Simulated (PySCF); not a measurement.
# Timings for C4H8O3: OPBE and PBE0

C4H8O3 (SMILES COCOCC=O) has 15 atoms, and is taken here as neutral and with spin multiplicity 1. An NMR calculation at the PBE0/pcSseg-1 level (159 basis functions) needed 16 s in PySCF, on 1 thread of an AMD EPYC 9B45 (Zen 5).

Neighbour distances: C–O 1.20 to 1.41 Å, C–C 1.51 Å, C–H 1.09 to 1.11 Å. NMR calculations with field gradients, computed with PySCF 2.14.0 (with in-house routines). Settings: pcSseg-1 (159 functions); density fitting. Each one ran with 1 thread of an AMD EPYC 9B45 (Zen 5).

| Method | Mean C shielding (ppm) | Mean H shielding (ppm) | HOMO–LUMO gap (eV) | Wall time | Notes |
| --- | --- | --- | --- | --- | --- |
| OPBE | 81.8 | 26.67 | 3.89 | 13 s | also a triplet excitation |
| PBE0 | 78.1 | 26.81 | 6.64 | 16 s |  |

No cost ratio is given, since the runs differ in settings.

Times are wall-clock times, each measured once on a host shared with other jobs, which makes it rough. The results hold for the settings shown, and need not be converged.
